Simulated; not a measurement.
# How long does r²SCAN take for CH4BeOS?

CH4BeOS (SMILES [BeH-]1[O]C[SH+]1) has 8 atoms, and is taken here as neutral and with spin multiplicity 1. A run at the r²SCAN-D4/def2-SVP level (75 basis functions) took 1.9 s, on 1 thread of an Arm Neoverse V1.

Neighbour distances include: C–S 1.87 Å, Be–S 2.24 Å, C–O 1.33 Å, Be–O 1.46 Å. Single points, run with an electronic-structure code. Each run used 1 thread of an Arm Neoverse V1.
- r²SCAN-D4 (def2-SVP, 75 functions; no search from other starts): 1.9 s; energy −528.36574 hartree
- HF (STO-3G, 28 functions): 0.14 s; energy −521.24638 hartree

No cost ratio is given, since the runs differ in settings.

The r²SCAN-D4/def2-SVP run was launched with `dft run input.yaml --threads 1 --pin off --max-ram 2610MiB --events-out events.jsonl --progress --plain --runs-dir runs`.

Each time is the wall time of a single run on a host shared with other jobs, which makes it rough. The program was a development build of December 2026, and later builds may differ in speed. Unless noted, its times include a search for a lower state from other starts. Results belong to these settings; their convergence is not shown here.
